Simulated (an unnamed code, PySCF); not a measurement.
What LDA and CCSD(T) cost for C5H3NS

C5H3NS (SMILES N#Cc1cccs1) has 10 atoms, and is taken here as neutral and with spin multiplicity 1. A run at the CCSD(T)/def2-TZVPP level (270 basis functions) finished in 4.2 min in the unnamed code, on 4 threads of an Arm Neoverse V1.

Neighbour distances: C–S 1.70 to 1.72 Å, C–N 1.15 Å, C–C 1.37 to 1.41 Å, C–H 1.08 Å. Single points, run with the unnamed code. Each one ran with 4 threads of an Arm Neoverse V1.

Method      Basis                       Energy (hartree)  Correlation energy (hartree)  HOMO–LUMO gap (eV)  Dipole (D)  Wall time  Notes
LDA         def2-TZVPP (270 functions)  −641.79614        –                             3.92                –           1.4 s
revPBE-D4   def2-TZVPP (270 functions)  −645.26145        –                             3.93                –           2.4 s
B97M-V      def2-TZVPP (270 functions)  −645.26253        –                             4.24                –           11 s
r²SCAN-D4   def2-TZVPP (270 functions)  −645.19505        –                             4.20                4.88        6.0 s      also forces
HSE06-D4    def2-TZVPP (270 functions)  −644.91424        –                             4.98                –           4.1 s
PBE0-D4     def2-TZVPP (270 functions)  −644.93512        –                             5.74                –           3.7 s
r²SCAN0-D4  def2-TZVPP (270 functions)  −645.15419        –                             5.91                –           6.5 s
B2PLYP      def2-TZVPP (270 functions)  −645.03048        –                             –                   –           8.0 s      11 frozen orbitals
MP2         def2-QZVPP (502 functions)  −644.37407        −1.21130                      –                   –           31 s       11 frozen orbitals
RPA@PBE     def2-TZVPP (270 functions)  −644.83752        −1.76314                      –                   –           7.5 s      11 frozen orbitals
CCSD(T)     def2-TZVPP (270 functions)  −644.35650        −1.21460                      –                   –           4.2 min    11 frozen orbitals

On like hardware and at like settings, B2PLYP/def2-TZVPP took about 5.5 times as long as LDA/def2-TZVPP, RPA@PBE/def2-TZVPP about 5.2 times and CCSD(T)/def2-TZVPP about 170 times. No ratio to LDA/def2-TZVPP is drawn for r²SCAN-D4/def2-TZVPP or MP2/def2-QZVPP, since the runs differ in settings.

Neighbour distances: C–S 1.70 to 1.72 Å, C–N 1.15 Å, C–C 1.37 to 1.41 Å, C–H 1.08 Å. NMR calculations, computed with PySCF 2.14.0 (with in-house routines). Settings: pcSseg-2 (301 functions); density fitting. Each run used 1 thread of an Arm Neoverse V1.

Method   Mean C shielding (ppm)  Mean H shielding (ppm)  HOMO–LUMO gap (eV)
KT3      61.0                    24.23                   3.92
ωB97X-D  50.2                    24.01                   9.14

The CCSD(T)/def2-TZVPP run was launched with:
    dft run in.yaml --threads 4 --pin off --events-out ev --progress --plain --max-ram 10444MiB

Times are wall-clock times, each measured once on a host shared with other jobs, which makes it rough. The times of the unnamed code are those of a development build of December 2026. Unless noted, its times include a search for a lower state from other starts. The results hold for the settings shown, and need not be converged.
